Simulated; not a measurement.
# Timings for BeBSiH2OF: HF and r²SCAN

BeBSiH2OF has 7 atoms, and is taken here as neutral and with spin multiplicity 1. A run at the r²SCAN-D4/def2-SVP level (79 basis functions) finished in 1.3 s, on 2 threads of an Arm Neoverse V1.

Neighbour distances include: Si–F 1.64 Å, Si–O 1.58 Å, Be–Si 2.35 Å, B–O 1.36 Å. Single points, computed with an electronic-structure code. Hardware for each run: 2 threads of an Arm Neoverse V1.

| Method | Basis | Energy (hartree) | Wall time | Notes |
| --- | --- | --- | --- | --- |
| r²SCAN-D4 | def2-SVP (79 functions) | −504.96877 | 1.3 s | no search from other starts |
| HF | STO-3G (31 functions) | −497.46069 | 0.12 s |  |

No ratio is drawn from the two times, since the runs differ in settings.

The r²SCAN-D4/def2-SVP run was launched with `dft run input.yaml --threads 2 --pin off --max-ram 4350MiB --events-out events.jsonl --progress --plain --runs-dir runs`.

Each time is the wall time of a single run on a shared host, where other jobs can slow it. The times of the program are those of a development build of December 2026. Unless noted, its times include a search for a lower state from other starts. Results belong to these settings; their convergence is not shown here.
